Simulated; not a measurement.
# The cost of calculations on TiTlF3

The system is a crystal of composition TiTlF3. A run at the r²SCAN level (5 atoms, 8×8×8 k mesh) took 11 min, on 1 thread of an Arm Neoverse V2.

Cell: 5 atoms, space group Pm-3m, edges of 4.268 Å, angles of 90°, 15.55 Å³ per atom. Single points with forces, stress, bands on a path, DOS, Bader charges, populations and fields on a grid, run with an electronic-structure code. Settings: an 8×8×8 k mesh; spin-polarised. Hardware for each run: 1 thread of an Arm Neoverse V2.
- PBE (plane waves to 420 eV with PAW; started from an earlier run): 54 s; no gap, pressure 0.0 GPa, net moment 1.91 μB
- r²SCAN (plane waves to 500 eV with PAW): 11 min; no gap, pressure −1.4 GPa, net moment 1.94 μB

No cost ratio is given, since the runs differ in settings.

The r²SCAN run was launched with `dft run input.yaml --threads 1 --pin off --max-ram 2560MiB --backend cpu --events-out ev --progress --plain --runs-dir out`.

Times are wall-clock times, each measured once on a host shared with other jobs, which makes it rough. The times of the program are those of a development build of December 2026. With spin, its times can include a search for a lower state. Some runs may not have reached the lowest state. Results belong to these settings; their convergence is not shown here.
